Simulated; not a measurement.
Timings for GeSi2H3F: PBE0, CCSD(T) and more

GeSi2H3F has 7 atoms, and is taken here as neutral and with spin multiplicity 1. A run at the CCSD(T)/def2-SVP level (97 basis functions) finished in 8.4 s, on 1 thread of an Intel Xeon Platinum 8488C (Sapphire Rapids).

Neighbour distances: Ge–Si 2.17 to 2.55 Å, Si–Si 2.48 Å, Si–F 1.63 Å, Si–H 1.49 to 1.51 Å. Single points, run with an electronic-structure code. Hardware for each run: 1 thread of an Intel Xeon Platinum 8488C (Sapphire Rapids).

Method   Basis                       Energy (hartree)  Correlation energy (hartree)  HOMO–LUMO gap (eV)  Dipole (D)  Wall time  Notes
PBE0     def2-TZVPD (207 functions)  −2757.09921       –                             4.01                2.03        11 s       also forces
MP2      def2-TZVPP (205 functions)  −2755.19548       −0.73904                      –                   –           8.7 s      20 frozen orbitals
CCSD(T)  def2-SVP (97 functions)     −2754.50666       −0.65441                      –                   –           8.4 s      20 frozen orbitals

No ratio to PBE0/def2-TZVPD is drawn for MP2/def2-TZVPP or CCSD(T)/def2-SVP, since the runs differ in settings.

The CCSD(T)/def2-SVP run was launched with:
    dft run input.yaml --threads 1 --pin off --max-ram 2610MiB --events-out events.jsonl --progress --plain --runs-dir runs

Times are wall-clock times, each measured once on a shared host, where other jobs can slow it. The program was a development build of December 2026, and later builds may differ in speed. Unless noted, its times include a search for a lower state from other starts. Results belong to these settings; their convergence is not shown here.
